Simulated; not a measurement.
# What r²SCAN and CCSD(T) cost for C4H7FGe

C4H7FGe (SMILES C=C[C]([GeH3])=CF) has 13 atoms, and is taken here as neutral and with spin multiplicity 1. A run at the CCSD(T)/def2-SVP level (137 basis functions) took 98 s, on 2 threads of an AMD EPYC (Zen 3).

Neighbour distances include: Ge–C 1.95 Å, C–F 1.33 Å, C–C 1.34 to 1.46 Å, Ge–H 1.54 Å. Single points, computed with an electronic-structure code. Each one ran with 2 threads of an AMD EPYC (Zen 3).

| Method | Basis | Energy (hartree) | Correlation energy (hartree) | Wall time | Notes |
| --- | --- | --- | --- | --- | --- |
| MP2 | def2-TZVPP (301 functions) | −2331.54974 | −1.15162 | 33 s | 14 frozen orbitals |
| CCSD(T) | def2-SVP (137 functions) | −2330.86374 | −1.02661 | 98 s | 14 frozen orbitals |

No ratio is drawn from the two times, since the runs differ in settings.

Another geometry was used too. Neighbour distances include: Ge–C 1.96 Å, C–F 1.35 Å, C–C 1.33 to 1.45 Å, Ge–H 1.49 to 1.50 Å. Single point, computed with an electronic-structure code. Settings: def2-SVP (137 functions); no search from other starts. r²SCAN-D4 took 6.3 s on 2 threads of an AMD EPYC (Zen 3). Result: energy −2332.82508 hartree, HOMO–LUMO gap 4.34 eV.

The CCSD(T)/def2-SVP run was launched with `dft run input.yaml --threads 2 --pin off --max-ram 5220MiB --events-out events.jsonl --progress --plain --runs-dir runs`.

Each time is the wall time of a single run on a host shared with other jobs, which makes it rough. The program was a development build of December 2026, and later builds may differ in speed. Unless noted, its times include a search for a lower state from other starts. The results hold for the settings shown, and need not be converged.
